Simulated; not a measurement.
# C7H6N2 at 2 levels of theory: results, times and hardware

C7H6N2 (SMILES c1ccc2[nH]ncc2c1) has 15 atoms, and is taken here as neutral and with spin multiplicity 3, which need not be its ground state. A run at the r²SCANh-D3(BJ)-ATM/pcseg-2 level (354 basis functions) finished in 15 s, on one NVIDIA H100 GPU and 2 threads of an AMD EPYC 7R13 (Zen 3). Every run below took under a minute.

Neighbour distances include: N–N 1.34 Å, C–N 1.31 to 1.36 Å, C–C 1.38 to 1.42 Å, N–H 1.00 Å. Single point, run with an electronic-structure code. Settings: pcseg-2 (354 functions); unrestricted; density fitting. r²SCANh-D3(BJ)-ATM took 15 s on one NVIDIA H100 GPU and 2 threads of an AMD EPYC 7R13 (Zen 3). Result: energy −379.62768 hartree.

A busy host probably lengthened the run of r²SCANh-D3(BJ)-ATM.

Another geometry was used too. Neighbour distances include: N–N 1.34 Å, C–N 1.31 to 1.36 Å, C–C 1.37 to 1.42 Å, N–H 1.01 Å. Single point, run with an electronic-structure code. Settings: def2-SVP (156 functions); unrestricted; no search from other starts. r²SCAN-D4 took 6.6 s on 4 threads of an Arm Neoverse V1. Result: energy −379.23469 hartree.

The r²SCANh-D3(BJ)-ATM/pcseg-2 run was launched with `dft run in.yaml --threads 2 --pin off --events-out ev --progress --plain --max-ram 32768MiB --backend cuda --devices 0, --max-vram 18GiB`.

Each time is the wall time of a single run on a shared host, where other jobs can slow it. Other jobs may have used the GPU too. The times of the program are those of a development build of December 2026. Unless noted, its times include a search for a lower state from other starts. The results hold for the settings shown, and need not be converged.
